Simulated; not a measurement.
# The cost of calculations on HfBi

The system is a crystal of composition HfBi. A run at the r²SCAN level (4 atoms, 8×8×6 k mesh) finished in 36 s, on 2 threads of an Arm Neoverse V2. Every run below took under a minute.

Cell: 4 atoms, space group P6_3mc, edges of 4.063, 4.063 and 9.178 Å, angles of 90°, 90° and 120°, 32.80 Å³ per atom. Single points with forces, stress and populations, computed with an electronic-structure code. Settings: an 8×8×6 k mesh; no spin polarisation. Each one ran with 2 threads of an Arm Neoverse V2.
- LDA (plane waves to 420 eV with PAW): 12 s; no gap, pressure −4.3 GPa, largest force 0.190 eV/Å
- PBEsol (plane waves to 420 eV with PAW): 12 s; no gap, pressure −2.6 GPa, largest force 0.087 eV/Å
- r²SCAN (plane waves to 500 eV with PAW; also fields on a grid): 36 s; no gap, pressure −1.1 GPa, largest force 0.237 eV/Å

No ratio to LDA is drawn for r²SCAN, since the runs differ in settings.

The r²SCAN run was launched with `dft run input.yaml --threads 2 --pin off --max-ram 2662MiB --backend cpu --events-out ev --progress --plain --runs-dir out`.

Each time is the wall time of a single run on a host shared with other jobs, which makes it rough. The times of the program are those of a development build of December 2026. The results hold for the settings shown, and need not be converged.
